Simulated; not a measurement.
# What r²SCAN and PBE0 cost for Ga2H2F4

Ga2H2F4 has 8 atoms, and is taken here as neutral and with spin multiplicity 3, which need not be its ground state. A run at the PBE0/def2-SVPD level (184 basis functions) finished in 40 s, on 2 threads of an Arm Neoverse V2.

Neighbour distances: Ga–Ga 2.97 Å, Ga–F 1.74 to 1.93 Å, Ga–H 1.54 Å. Single point, computed with an electronic-structure code. Settings: def2-SVPD (184 functions); unrestricted. PBE0 took 40 s on 2 threads of an Arm Neoverse V2. Result: energy −4248.56500 hartree.

Another geometry was used too. Neighbour distances: Ga–Ga 2.96 Å, Ga–F 1.74 to 1.93 Å, Ga–H 1.53 Å. Single point, computed with an electronic-structure code. Settings: def2-SVP (130 functions); unrestricted; no search from other starts. r²SCAN-D4 took 14 s on 2 threads of an Arm Neoverse V2. Result: energy −4249.25000 hartree.

The PBE0/def2-SVPD run was launched with `dft run input.yaml --threads 2 --pin off --max-ram 6090MiB --events-out events.jsonl --progress --plain --runs-dir runs`.

Each time is the wall time of a single run on a shared host, where other jobs can slow it. The program was a development build of December 2026, and later builds may differ in speed. Unless noted, its times include a search for a lower state from other starts. The results hold for the settings shown, and need not be converged.
